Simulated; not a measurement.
# The cost of calculations on C10H19NSi

C10H19NSi has 31 atoms, and is taken here as neutral and with spin multiplicity 3, which need not be its ground state. A run at the PBE0-D4/def2-TZVP level (492 basis functions) finished in 14 s, on one NVIDIA H100 GPU and 2 threads of an AMD EPYC 7R13 (Zen 3). Every run below took under a minute.

Neighbour distances include: Si–N 1.74 Å, Si–C 1.87 to 1.88 Å, C–N 1.46 Å, C–C 1.34 to 1.53 Å. Single points, run with an electronic-structure code. Settings: def2-TZVP (492 functions); unrestricted; no search from other starts; density fitting. Hardware for each run: one NVIDIA H100 GPU and 2 threads of an AMD EPYC 7R13 (Zen 3).
- PBE-D4 (started from an earlier run): 11 s; energy −736.00488 hartree
- r²SCAN-D4 (started from an earlier run): 4.6 s; energy −736.44710 hartree
- PBE0-D4: 14 s; energy −736.08604 hartree

No ratio to PBE-D4 is drawn for r²SCAN-D4 or PBE0-D4, because of different settings or a start from an earlier run.

The PBE0-D4 run was launched with `dft run in.yaml --threads 2 --pin off --events-out ev --progress --plain --max-ram 20480MiB --backend cuda --devices 0, --max-vram 18GiB`.

Times are wall-clock times, each measured once on a shared host, where other jobs can slow it. Other jobs may have used the GPU too. The program was a development build of December 2026, and later builds may differ in speed. Results belong to these settings; their convergence is not shown here.
